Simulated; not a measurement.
# Ga9N9H24 at 3 levels of theory: results, times and hardware

Ga9N9H24 has 42 atoms, and is taken here as neutral and with spin multiplicity 1. A run at the PBE0-D4/def2-SVP level (534 basis functions) finished in 13 s, on one NVIDIA H100 GPU and 2 threads of an AMD EPYC 7R13 (Zen 3), building on an earlier run. Every run below took under a minute.

Neighbour distances: Ga–N 1.97 to 2.05 Å, Ga–H 1.58 Å, N–H 1.03 Å. Single points, computed with an electronic-structure code. Settings: def2-SVP (534 functions); no search from other starts; density fitting; started from an earlier run. Hardware for each run: one NVIDIA H100 GPU and 2 threads of an AMD EPYC 7R13 (Zen 3).
- PBE-D4 (also forces): 16 s; energy −17825.72007 hartree, HOMO–LUMO gap 5.18 eV, dipole 4.25 D
- r²SCAN-D4 (also forces): 16 s; energy −17828.62085 hartree, HOMO–LUMO gap 5.88 eV, dipole 4.30 D
- PBE0-D4: 13 s; energy −17826.14091 hartree, HOMO–LUMO gap 7.28 eV

No ratio to PBE-D4 is drawn for r²SCAN-D4 or PBE0-D4, because of different settings or a start from an earlier run. A busy host probably lengthened the runs of PBE-D4 and PBE0-D4.

The PBE0-D4 run was launched with `dft run in.yaml --threads 2 --pin off --events-out ev --progress --plain --max-ram 32768MiB --backend cuda --devices 0, --max-vram 18GiB`.

Each time is the wall time of a single run on a shared host, where other jobs can slow it. Other jobs may have used the GPU too. The program was a development build of December 2026, and later builds may differ in speed. Results belong to these settings; their convergence is not shown here.
